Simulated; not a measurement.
Gd2O3: results and run times by method

The system is a crystal of composition Gd2O3. A run at the HSE06 level (5 atoms, 6×6×4 k mesh) finished in 3.5 min, on one NVIDIA H100 GPU and 2 threads of an AMD EPYC 7R13 (Zen 3).

Cell: 5 atoms, space group P-3m1, edges of 3.729, 3.729 and 5.894 Å, angles of 90°, 90° and 120°, 14.19 Å³ per atom. Single points with forces, stress and bands on a path, run with an electronic-structure code. Settings: spin-polarised.

Method  Basis              k mesh  Gap (eV)  Pressure (GPa)  Largest force (eV/Å)  Net moment (μB)  Wall time  Hardware                                            Notes
PBE     all-electron LAPW  8×8×5   2.96      2.4             0.012                 14.00            66 s       4 threads, Intel Xeon at 2.7 GHz
PBEsol  all-electron LAPW  8×8×5   2.92      −3.5            0.129                 14.00            56 s       4 threads, Intel Xeon at 2.7 GHz
r²SCAN  PAW, 500 eV        8×8×5   4.19      −0.1            0.030                 14.00            58 s       1 thread, Intel Xeon at 2.3 GHz                     also fields on a grid and band characters
HSE06   PAW, 420 eV        6×6×4   5.24      −0.1            0.144                 14.00            3.5 min    1 × NVIDIA H100 + 2 threads, AMD EPYC 7R13 (Zen 3)  also fields on a grid
PBE0    PAW, 420 eV        6×6×4   5.98      0.0             0.132                 14.00            3.6 min    1 × NVIDIA H100 + 2 threads, AMD EPYC 7R13 (Zen 3)

No ratio to PBE is drawn for r²SCAN, HSE06 or PBE0, since the runs differ in hardware and settings.

The r²SCAN run was launched with:
    dft run input.yaml --threads 1 --pin off --max-ram 3584MiB --backend cpu --events-out ev --progress --plain --runs-dir out

Times are wall-clock times, each measured once on a shared host, where other jobs can slow it. Other jobs may have used the GPU too. The program was a development build of December 2026, and later builds may differ in speed. With spin, its times can include a search for a lower state. Gaps are read on the k mesh, which can miss the band edges. Some runs may not have reached the lowest state. Results belong to these settings; their convergence is not shown here.
